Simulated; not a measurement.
# What BLYP and CCSD(T) cost for C10H7I

C10H7I (SMILES Ic1ccc2ccccc2c1) has 18 atoms, and is taken here as neutral and with spin multiplicity 1. A run at the CCSD(T)/def2-TZVPP level (458 basis functions) finished in 64 s, on one NVIDIA H100 GPU and 4 threads of an AMD EPYC 7R13 (Zen 3).

Neighbour distances: C–I 2.09 Å, C–C 1.37 to 1.42 Å, C–H 1.08 Å. Single points, computed with an electronic-structure code. Settings: core potential. Each one ran with one NVIDIA H100 GPU and 4 threads of an AMD EPYC 7R13 (Zen 3).

| Method | Basis | Energy (hartree) | Correlation energy (hartree) | HOMO–LUMO gap (eV) | Dipole (D) | Wall time | Notes |
| --- | --- | --- | --- | --- | --- | --- | --- |
| BLYP-D4 | def2-TZVPP (458 functions) | −682.96953 | – | 3.28 | – | 15 s |  |
| revPBE-D4 | def2-TZVPP (458 functions) | −683.14330 | – | 3.31 | – | 11 s |  |
| B97M-V | def2-TZVPP (458 functions) | −683.15303 | – | 3.62 | – | 8.5 s |  |
| r²SCAN-D4 | def2-TZVPP (458 functions) | −683.03619 | – | 3.56 | 1.89 | 16 s | also forces |
| HSE06-D4 | def2-TZVPP (458 functions) | −682.68246 | – | 4.24 | – | 3.8 s |  |
| PBE0-D4 | def2-TZVPP (458 functions) | −682.70669 | – | 4.98 | – | 6.0 s |  |
| ωB97X-V | def2-TZVPP (458 functions) | −683.00984 | – | 8.93 | – | 8.5 s |  |
| B2PLYP | def2-TZVPP (458 functions) | −682.62989 | – | – | – | 6.0 s | 14 frozen orbitals |
| MP2 | def2-QZVPP (862 functions) | −681.90446 | −2.32879 | – | – | 14 s | 14 frozen orbitals |
| RPA@PBE | def2-TZVPP (458 functions) | −682.51294 | −3.04883 | – | – | 14 s | 14 frozen orbitals |
| CCSD(T) | def2-TZVPP (458 functions) | −681.70753 | −2.14838 | – | – | 64 s | 14 frozen orbitals |

No ratio to BLYP-D4/def2-TZVPP is drawn for the higher levels, because of different settings or a GPU on a shared host.

The CCSD(T)/def2-TZVPP run was launched with `dft run in.yaml --threads 4 --pin off --events-out ev --progress --plain --max-ram 66560MiB --backend cuda --devices 0, --max-vram 37GiB`.

Each time is the wall time of a single run on a host shared with other jobs, which makes it rough. Other jobs may have used the GPU too. The program was a development build of December 2026, and later builds may differ in speed. Unless noted, its times include a search for a lower state from other starts. The results hold for the settings shown, and need not be converged.
